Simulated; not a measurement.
# How long does r²SCAN take for Rh3Bi2S2?

The system is a crystal of composition Rh3Bi2S2. A relaxation of cell and atoms at the r²SCAN level (14 atoms, 6×6×6 k mesh) needed 9.9 min, on 8 threads of an Intel Xeon at 2.7 GHz.

Starting cell: 14 atoms, space group C2/m, edges of 7.123, 7.123 and 8.115 Å, angles of 123.6°, 123.6° and 72.5°, 20.40 Å³ per atom. Relaxations of cell and atoms, computed with an electronic-structure code. Settings: a 6×6×6 k mesh; no spin polarisation. Each run used 8 threads of an Intel Xeon at 2.7 GHz.
- LDA (plane waves to 420 eV with PAW): 3.4 min; relaxed volume 18.79 Å³/atom, no gap
- PBE-D3(BJ) (plane waves to 420 eV with PAW): 3.4 min; relaxed volume 19.28 Å³/atom, no gap
- r²SCAN (plane waves to 500 eV with PAW): 9.9 min; relaxed volume 20.08 Å³/atom, no gap

No ratio to PBE-D3(BJ) is drawn for r²SCAN, since the runs differ in settings.

The r²SCAN run was launched with `dft run input.yaml --threads 8 --pin off --max-ram 22528MiB --backend cpu --events-out ev --progress --plain --runs-dir out`.

Times are wall-clock times, each measured once on a host shared with other jobs, which makes it rough. The program was a development build of December 2026, and later builds may differ in speed. Results belong to these settings; their convergence is not shown here.
